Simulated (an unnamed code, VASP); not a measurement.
# NaPbF5: results and run times by method

The system is a crystal of composition NaPbF5. A relaxation of cell and atoms at the r²SCAN+rVV10 level (7 atoms, 8×8×8 k mesh) took 1.9 min in the unnamed code, on 4 threads of an Arm Neoverse V1.

Starting cell: 7 atoms, space group Immm, edges of 6.007 Å, angles of 142.2°, 110.5° and 81.9°, 17.26 Å³ per atom. Relaxation of cell and atoms, run with the unnamed code. Settings: plane waves to 500 eV with PAW; an 8×8×8 k mesh; no spin polarisation. r²SCAN+rVV10 took 1.9 min on 4 threads of an Arm Neoverse V1. Result: relaxed volume 16.02 Å³/atom, gap 0.50 eV.

The cell is the same as at the start above. Single point with forces and stress, computed with VASP 6.6.1. Settings: plane waves to 600 eV with PAW (F, Na_pv, Pb_d); a 6×6×6 k mesh; no spin polarisation; PBEsol. Result: gap 0.21 eV, pressure 0.2 GPa, largest force 0.125 eV/Å.

The r²SCAN+rVV10 run was launched with `dft run input.yaml --threads 4 --pin off --max-ram 4608MiB --backend cpu --events-out ev --progress --plain --runs-dir out`.

Times are wall-clock times, each measured once on a host shared with other jobs, which makes it rough. The unnamed code was a development build of December 2026, and later builds may differ in speed. Gaps are read on the k mesh, which can miss the band edges. The results hold for the settings shown, and need not be converged.
